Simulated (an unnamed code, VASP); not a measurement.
# How long does HSE06 take for SrTiO3?

The system is an interface cell of composition SrTiO3. A run at the HSE06 level (5 atoms, 4×4×2 k mesh) finished in 7.1 s in the unnamed code, on one NVIDIA H100 GPU and 2 threads of an AMD EPYC 7R13 (Zen 3).

Cell: 5 atoms, edges of 3.891 Å, angles of 90°. Single points with forces, populations and analysis of states, run with the unnamed code. Settings: a 4×4×2 k mesh; no spin polarisation. Each run used one NVIDIA H100 GPU and 2 threads of an AMD EPYC 7R13 (Zen 3).

| Method | Basis | Gap (eV) | Wall time | Notes |
| --- | --- | --- | --- | --- |
| r²SCAN | PAW, 500 eV | 2.15 | 3.3 s |  |
| HSE06 | PAW, 420 eV | 3.21 | 7.1 s | also fields on a grid |

No ratio is drawn from the two times, since the runs differ in settings.

Another structure of this composition: 5 atoms, edges of 4.122, 4.122 and 3.780 Å, angles of 90°. Single points with forces and stress, run with VASP 6.6.1. Settings: no spin polarisation.

| Method | Basis | k mesh | Gap (eV) | Hardware | Notes |
| --- | --- | --- | --- | --- | --- |
| PBEsol | PAW (O, Sr_sv, Ti_sv), 520 eV | 5×5×4 | 1.67 | 1 MPI rank, Intel Xeon |  |
| r²SCAN | PAW (O, Sr_sv, Ti_sv), 580 eV | 4×4×2 | 1.91 | 1 MPI rank, Intel Xeon Platinum 8481C (Sapphire Rapids) | also fields on a grid |
| HSE06 | PAW (O, Sr_sv, Ti_sv), 520 eV | 4×4×2 | 2.94 | 1 MPI rank, Intel Xeon | also fields on a grid |

The HSE06 (unnamed code) run was launched with `dft run in.yaml --threads 2 --pin off --max-ram 20900MiB --runs-dir r --events-out ev --progress --plain --backend cuda --devices 0, --max-vram 18GiB`.

Times are wall-clock times, each measured once on a shared host, where other jobs can slow it. Other jobs may have used the GPU too. The times of the unnamed code are those of a development build of December 2026. Gaps lie between the cell's highest filled and lowest empty level on the k mesh. The 4×4×2 mesh is coarse, and a denser one would cost more. The results hold for the settings shown, and need not be converged.
